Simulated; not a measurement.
# What HF and r²SCAN cost for CH5AlBCaCl

CH5AlBCaCl has 10 atoms, and is taken here as neutral and with spin multiplicity 1. A run at the r²SCAN-D4/def2-SVP level (113 basis functions) needed 3.3 s, on 2 threads of an Arm Neoverse V1.

Neighbour distances include: Ca–Cl 3.42 Å, Ca–Al 2.66 Å, Al–Cl 2.07 Å, Al–C 2.08 Å. Single points, computed with an electronic-structure code. Hardware for each run: 2 threads of an Arm Neoverse V1.

| Method | Basis | Energy (hartree) | Wall time | Notes |
| --- | --- | --- | --- | --- |
| r²SCAN-D4 | def2-SVP (113 functions) | −1445.71208 | 3.3 s | no search from other starts |
| HF | STO-3G (46 functions) | −1428.31497 | 0.26 s |  |

No ratio is drawn from the two times, since the runs differ in settings.

The r²SCAN-D4/def2-SVP run was launched with `dft run input.yaml --threads 2 --pin off --max-ram 4350MiB --events-out events.jsonl --progress --plain --runs-dir runs`.

Each time is the wall time of a single run on a shared host, where other jobs can slow it. The program was a development build of December 2026, and later builds may differ in speed. Unless noted, its times include a search for a lower state from other starts. Results belong to these settings; their convergence is not shown here.
